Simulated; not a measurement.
# What PBE and B3LYP cost for C22F14

C22F14 has 36 atoms, and is taken here with a charge of −1 and with spin multiplicity 2. A run at the B3LYP-D4/def2-SVP level (504 basis functions) needed 71 s, on 8 threads of an AMD EPYC 7R43 (Zen 3), building on an earlier run. Every run below took under five minutes.

Neighbour distances: C–F 1.32 to 1.33 Å, C–C 1.37 to 1.46 Å. Single points, computed with an electronic-structure code. Settings: def2-SVP (504 functions); unrestricted; no search from other starts; density fitting.

| Method | Energy (hartree) | Wall time | Hardware | Notes |
| --- | --- | --- | --- | --- |
| PBE-D4 | −2232.24919 | 20 s | 8 threads, Intel Xeon Platinum 8259CL (Cascade Lake) | started from an earlier run |
| B3LYP-D4 | −2234.51125 | 71 s | 8 threads, AMD EPYC 7R43 (Zen 3) | started from an earlier run |
| BHLYP-D4 | −2233.46576 | 1.7 min | 8 threads, Intel Xeon Platinum 8259CL (Cascade Lake) | started from an earlier run |
| PBE0-D4 | −2232.24120 | 89 s | 8 threads, Intel Xeon Platinum 8259CL (Cascade Lake) |  |

No ratio to PBE-D4 is drawn for B3LYP-D4, BHLYP-D4 or PBE0-D4, because of different hardware or settings or a start from an earlier run.

The B3LYP-D4 run was launched with `dft run in.yaml --threads 8 --pin off --events-out ev --progress --plain --max-ram 19148MiB`.

Each time is the wall time of a single run on a host shared with other jobs, which makes it rough. The program was a development build of December 2026, and later builds may differ in speed. Results belong to these settings; their convergence is not shown here.
